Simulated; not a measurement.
C5H9ClO2 at 3 levels of theory: results, times and hardware

C5H9ClO2 (SMILES COC1COCC1Cl) has 17 atoms, and is taken here as neutral and with spin multiplicity 1. A run at the CCSD(T)/def2-SVP level (161 basis functions) finished in 1.8 min, on 2 threads of an Intel Xeon at 2.7 GHz. Every run below took under five minutes.

Neighbour distances: C–Cl 1.81 Å, C–O 1.39 to 1.42 Å, C–C 1.52 to 1.54 Å, C–H 1.10 to 1.12 Å. Single points, run with an electronic-structure code. Hardware for each run: 2 threads of an Intel Xeon at 2.7 GHz.

Method   Basis                       Energy (hartree)  Correlation energy (hartree)  Wall time  Notes
MP2      def2-TZVPP (385 functions)  −805.42120        −1.50431                      36 s       12 frozen orbitals
CCSD(T)  def2-SVP (161 functions)    −804.66549        −1.30206                      1.8 min    12 frozen orbitals

No ratio is drawn from the two times, since the runs differ in settings.

Another geometry was used too. Neighbour distances: C–Cl 1.77 Å, C–O 1.40 to 1.41 Å, C–C 1.53 to 1.56 Å, C–H 1.09 to 1.10 Å. Single point, computed with an electronic-structure code. Settings: def2-SVP (161 functions); no search from other starts. r²SCAN-D4 took 3.6 s on 2 threads of an Intel Xeon at 2.7 GHz. Result: energy −805.93847 hartree, HOMO–LUMO gap 6.34 eV.

The CCSD(T)/def2-SVP run was launched with:
    dft run input.yaml --threads 2 --pin off --max-ram 5220MiB --events-out events.jsonl --progress --plain --runs-dir runs

Each time is the wall time of a single run on a shared host, where other jobs can slow it. The program was a development build of December 2026, and later builds may differ in speed. Unless noted, its times include a search for a lower state from other starts. Results belong to these settings; their convergence is not shown here.
